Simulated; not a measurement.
# The cost of calculations on La2Os3

The system is a crystal of composition La2Os3. A run at the r²SCAN level (5 atoms, 8×6×6 k mesh) finished in 2.0 min, on 1 thread of an Arm Neoverse N1. Every run below took under five minutes.

Starting cell: 5 atoms, space group Pmm2, edges of 4.024, 4.083 and 7.038 Å, angles of 90°, 23.13 Å³ per atom. Relaxation of cell and atoms, computed with an electronic-structure code. Settings: plane waves to 420 eV with PAW; a 4×4×3 k mesh; no spin polarisation. PBE took 4.1 min on 1 thread of an Arm Neoverse N1. Result: relaxed volume 22.74 Å³/atom, no gap.

Another cell: 5 atoms, space group Pmmm, edges of 3.914, 4.946 and 5.872 Å, angles of 90°, 22.73 Å³ per atom. Single point with forces and stress, computed with an electronic-structure code. Settings: plane waves to 500 eV with PAW; an 8×6×6 k mesh; no spin polarisation. r²SCAN took 2.0 min on 1 thread of an Arm Neoverse N1. Result: no gap, pressure −1.6 GPa, largest force 0.103 eV/Å.

The r²SCAN run was launched with `dft run input.yaml --threads 1 --pin off --max-ram 2560MiB --backend cpu --events-out ev --progress --plain --runs-dir out`.

Each time is the wall time of a single run on a host shared with other jobs, which makes it rough. The program was a development build of December 2026, and later builds may differ in speed. The results hold for the settings shown, and need not be converged.
